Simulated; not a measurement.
# CH4AgSSi at 2 levels of theory: results, times and hardware

CH4AgSSi has 8 atoms, and is taken here as neutral and with spin multiplicity 2. A run at the r²SCAN-D4/def2-SVP level (101 basis functions) needed 1.6 s, on 2 threads of an AMD EPYC 9B45 (Zen 5). Every run below took under ten seconds.

Neighbour distances include: Ag–S 2.57 Å, Ag–Si 2.53 Å, Si–S 2.06 Å, Si–C 1.92 Å. Single points, computed with an electronic-structure code. Settings: unrestricted. Each one ran with 2 threads of an AMD EPYC 9B45 (Zen 5).

| Method | Basis | Energy (hartree) | Wall time | Notes |
| --- | --- | --- | --- | --- |
| r²SCAN-D4 | def2-SVP (101 functions) | −874.87649 | 1.6 s | no search from other starts; core potential |
| HF | STO-3G (54 functions) | −5865.12506 | 2.3 s |  |

No cost ratio is given, since the runs differ in settings.

The r²SCAN-D4/def2-SVP run was launched with `dft run input.yaml --threads 2 --pin off --max-ram 4350MiB --events-out events.jsonl --progress --plain --runs-dir runs`.

Each time is the wall time of a single run on a host shared with other jobs, which makes it rough. The program was a development build of December 2026, and later builds may differ in speed. Unless noted, its times include a search for a lower state from other starts. Results belong to these settings; their convergence is not shown here.
